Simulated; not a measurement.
How long does CCSD(T) take for CH2B2O?

CH2B2O (SMILES OB1B=C1) has 6 atoms, and is taken here as neutral and with spin multiplicity 1. A run at the CCSD(T)/def2-TZVPP level (152 basis functions) finished in 7.5 s, on 2 threads of an Arm Neoverse V1. Every run below took under ten seconds.

Neighbour distances include: B–O 1.33 Å, B–C 1.36 to 1.62 Å, B–B 1.53 Å, O–H 0.96 Å. Single points, run with an electronic-structure code. Settings: def2-TZVPP (152 functions). Hardware for each run: 2 threads of an Arm Neoverse V1.

Method     Energy (hartree)  Correlation energy (hartree)  HOMO–LUMO gap (eV)  Wall time  Notes
PBE-D4     −164.02232        –                             –                   1.2 s
r²SCAN-D4  −164.13527        –                             –                   2.5 s
B3LYP-D4   −164.24199        –                             –                   1.6 s
PBE0-D4    −164.02941        –                             5.58                1.6 s
ωB97M-V    −164.17086        –                             –                   4.9 s
CCSD(T)    −163.87670        −0.62710                      –                   7.5 s      4 frozen orbitals

On like hardware and at like settings, r²SCAN-D4 took about 2.1 times as long as PBE-D4, ωB97M-V about 4.1 times and CCSD(T) about 6.3 times.

The CCSD(T) run was launched with:
    dft run in.yaml --threads 2 --pin off --events-out ev --progress --plain --max-ram 4352MiB

Each time is the wall time of a single run on a host shared with other jobs, which makes it rough. The program was a development build of December 2026, and later builds may differ in speed. Unless noted, its times include a search for a lower state from other starts. Results belong to these settings; their convergence is not shown here.
